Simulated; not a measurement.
How long does r²SCAN take for Ti2Se?

The system is a crystal of composition Ti2Se. A run at the r²SCAN+U level (3 atoms, 6×6×4 k mesh) finished in 30 s, on 1 thread of an Intel Xeon Platinum 8488C (Sapphire Rapids). Every run below took under five minutes.

Starting cell: 3 atoms, space group P-3m1, edges of 3.470, 3.470 and 5.472 Å, angles of 90°, 90° and 120°, 19.02 Å³ per atom. Relaxation of cell and atoms, run with an electronic-structure code. Further output: fields on a grid. Settings: plane waves to 420 eV with PAW; a 12×12×8 k mesh; no spin polarisation. PBE+U (U = 4 eV on Ti) took 3.5 min on 1 thread of an Intel Xeon at 2.5 GHz (Skylake/Cascade Lake). Result: relaxed volume 19.20 Å³/atom, no gap.

Another cell: 3 atoms, space group P-3m1, edges of 3.244, 3.244 and 5.342 Å, angles of 90°, 90° and 120°, 16.23 Å³ per atom. Single point with forces, stress and populations, computed with an electronic-structure code. Settings: plane waves to 500 eV with PAW; a 6×6×4 k mesh; spin-polarised. r²SCAN+U (U = 4 eV on Ti) took 30 s on 1 thread of an Intel Xeon Platinum 8488C (Sapphire Rapids). Result: no gap, pressure 31.4 GPa, largest force 2.857 eV/Å, net moment 1.70 μB.

The forces show that the atoms are well away from equilibrium.

The r²SCAN+U run was launched with:
    dft run input.yaml --threads 1 --pin off --max-ram 2560MiB --backend cpu --events-out ev --progress --plain --runs-dir out

Times are wall-clock times, each measured once on a host shared with other jobs, which makes it rough. The program was a development build of December 2026, and later builds may differ in speed. Some runs may not have reached the lowest state. The results hold for the settings shown, and need not be converged.
